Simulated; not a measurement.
# C2H3GeN: results and run times by method

C2H3GeN has 7 atoms, and is taken here as neutral and with spin multiplicity 1. A run at the CCSD(T)/def2-TZVP level (159 basis functions) needed 34 s, on 2 threads of an Arm Neoverse V2. Every run below took under a minute.

Neighbour distances: Ge–C 1.98 Å, C–N 1.16 Å, C–H 1.10 Å. Single points, run with an electronic-structure code. Each run used 2 threads of an Arm Neoverse V2.
- PBE0 (def2-TZVPD, 192 functions; also forces): 3.9 s; energy −2209.35754 hartree, HOMO–LUMO gap 3.98 eV, dipole 4.08 D
- CCSD(T) (def2-TZVP, 159 functions; 12 frozen orbitals): 34 s; energy −2208.10342 hartree, correlation energy −0.78377 hartree

No ratio is drawn from the two times, since the runs differ in settings.

Another geometry was used too. Neighbour distances: Ge–C 1.99 to 2.02 Å, C–N 1.15 Å, C–H 1.09 Å. Single point, computed with an electronic-structure code. Settings: def2-SVP (89 functions); no search from other starts. r²SCAN-D4 took 1.2 s on 2 threads of an Arm Neoverse V2. Result: energy −2209.27805 hartree.

The CCSD(T)/def2-TZVP run was launched with `dft run input.yaml --threads 2 --pin off --max-ram 4350MiB --events-out events.jsonl --progress --plain --runs-dir runs`.

Each time is the wall time of a single run on a host shared with other jobs, which makes it rough. The program was a development build of December 2026, and later builds may differ in speed. Unless noted, its times include a search for a lower state from other starts. Results belong to these settings; their convergence is not shown here.
